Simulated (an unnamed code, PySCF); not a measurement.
# Timings for C5H12O: PBE, CCSD(T) and more

C5H12O (SMILES CCCOCC) has 18 atoms, and is taken here as neutral and with spin multiplicity 1. A run at the CCSD(T)/def2-TZVPP level (354 basis functions) finished in 9.5 s in the unnamed code, on one NVIDIA H100 GPU and 2 threads of an AMD EPYC 7R13 (Zen 3). Every run below took under a minute.

Neighbour distances: C–O 1.41 Å, C–C 1.51 to 1.52 Å, C–H 1.09 to 1.10 Å. Single points, computed with the unnamed code. Each one ran with one NVIDIA H100 GPU and 2 threads of an AMD EPYC 7R13 (Zen 3).

| Method | Basis | Energy (hartree) | Correlation energy (hartree) | HOMO–LUMO gap (eV) | Dipole (D) | Wall time | Notes |
| --- | --- | --- | --- | --- | --- | --- | --- |
| PBE-D4 | def2-TZVPP (354 functions) | −272.72127 | – | 6.18 | 1.10 | 2.9 s | also forces |
| r²SCAN-D4 | def2-TZVPP (354 functions) | −272.91421 | – | 7.24 | 1.14 | 3.5 s | also forces |
| PBE0-D4 | def2-TZVPP (354 functions) | −272.75900 | – | 8.52 | – | 2.9 s |  |
| ωB97M-V | def2-TZVPP (354 functions) | −272.93217 | – | 12.35 | 1.20 | 7.5 s | also forces |
| ωB97X-V | def2-TZVPP (354 functions) | −272.99804 | – | 12.82 | – | 3.4 s |  |
| B2PLYP | def2-TZVPP (354 functions) | −272.83284 | – | – | – | 4.5 s | 6 frozen orbitals |
| MP2 | def2-QZVPP (702 functions) | −272.49052 | −1.19154 | – | – | 6.5 s | 6 frozen orbitals |
| CCSD(T) | def2-TZVPP (354 functions) | −272.50952 | −1.22357 | – | – | 9.5 s | 6 frozen orbitals |

No ratio to PBE-D4/def2-TZVPP is drawn for the higher levels, because of different settings or a GPU on a shared host.

Neighbour distances: C–O 1.41 Å, C–C 1.51 to 1.52 Å, C–H 1.09 to 1.10 Å. Single point, run with the unnamed code. Settings: 6-31G (78 functions). RPA@PBE (6 frozen orbitals) took 5.1 s on 1 thread of an Arm Neoverse V2. Result: energy −271.98611 hartree, correlation energy −0.95525 hartree.

Another geometry was used too. Neighbour distances: C–O 1.40 Å, C–C 1.51 to 1.52 Å, C–H 1.10 to 1.11 Å. NMR calculations, run with PySCF 2.14.0 (with in-house routines). Settings: pcSseg-1 (162 functions); density fitting. Each run used 1 thread of an Arm Neoverse V2.

| Method | Mean C shielding (ppm) | Mean H shielding (ppm) | HOMO–LUMO gap (eV) |
| --- | --- | --- | --- |
| B97-D | 137.7 | 29.48 | 6.61 |
| PBE0 | 144.6 | 29.42 | 8.82 |

The CCSD(T)/def2-TZVPP run was launched with `dft run in.yaml --threads 2 --pin off --events-out ev --progress --plain --max-ram 22528MiB --backend cuda --devices 0, --max-vram 18GiB`.

Times are wall-clock times, each measured once on a shared host, where other jobs can slow it. Other jobs may have used the GPU too. The times of the unnamed code are those of a development build of December 2026. Unless noted, its times include a search for a lower state from other starts. The results hold for the settings shown, and need not be converged.
